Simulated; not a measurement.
Timings for C6H10CoO6: PBE, RPA@PBE and more

C6H10CoO6 has 23 atoms, and is taken here as neutral and with spin multiplicity 4, which need not be its ground state. A run at the RPA@PBE/def2-TZVP level (477 basis functions) finished in 18 s, on one NVIDIA H100 GPU and 2 threads of an AMD EPYC 7R13 (Zen 3), building on an earlier run. Every run below took under a minute.

Neighbour distances include: Co–O 2.03 to 2.20 Å, C–O 1.27 Å, C–C 1.41 Å, O–H 0.98 Å. Single points, run with an electronic-structure code. Settings: def2-TZVP (477 functions); unrestricted; no search from other starts; started from an earlier run. Each run used one NVIDIA H100 GPU and 2 threads of an AMD EPYC 7R13 (Zen 3).

Method     Energy (hartree)  Correlation energy (hartree)  Wall time  Notes
PBE-D4     −2068.18756       –                             14 s       density fitting; also forces
r²SCAN-D4  −2068.81924       –                             18 s       density fitting
PBE0-D4    −2068.19041       –                             13 s       density fitting
MP2        −2066.84750       −2.84687                      6.0 s      17 frozen orbitals
RPA@PBE    −2068.14088       −4.43356                      18 s       17 frozen orbitals

No ratio to PBE-D4 is drawn for the higher levels, since the runs differ in settings. A busy host probably lengthened the run of RPA@PBE.

The RPA@PBE run was launched with:
    dft run in.yaml --threads 2 --pin off --events-out ev --progress --plain --max-ram 22528MiB --backend cuda --devices 0, --max-vram 18GiB

Times are wall-clock times, each measured once on a shared host, where other jobs can slow it. Other jobs may have used the GPU too. The program was a development build of December 2026, and later builds may differ in speed. The results hold for the settings shown, and need not be converged.
